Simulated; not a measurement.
Al2Si22: results and run times by method

The system is a supercell of composition Al2Si22 with a charge of −2 per cell. A run at the HSE06 level (24 atoms, 1×1×1 shifted k mesh) needed 5.2 s, on one NVIDIA H100 GPU and 4 threads of an AMD EPYC 7R13 (Zen 3).

Cell: 24 atoms, edges of 7.683, 7.683 and 11.525 Å, angles of 60°, 20.04 Å³ per atom. Single points with forces, populations and analysis of states, computed with an electronic-structure code. Settings: a 1×1×1 shifted k mesh; no spin polarisation; symmetry off.

Method  Basis        Gap (eV)  Largest force (eV/Å)  Wall time  Hardware
r²SCAN  PAW, 500 eV  0.80      0.038                 9.3 s      4 threads, AMD EPYC 7R13 (Zen 3)
HSE06   PAW, 420 eV  –         0.069                 5.2 s      1 × NVIDIA H100 + 4 threads, AMD EPYC 7R13 (Zen 3)

No ratio is drawn from the two times, since the runs differ in hardware and settings. At one k point in this cell, the results of HSE06 may be off.

The HSE06 run was launched with:
    dft run in.yaml --threads 4 --pin off --max-ram 42750MiB --runs-dir r --events-out ev --progress --plain --backend cuda --devices 0, --max-vram 37GiB

Times are wall-clock times, each measured once on a shared host, where other jobs can slow it. Other jobs may have used the GPU too. The program was a development build of December 2026, and later builds may differ in speed. Gaps lie between the cell's highest filled and lowest empty level on the k mesh. The 1×1×1 mesh is coarse, and a denser one would cost more. Results belong to these settings; their convergence is not shown here.
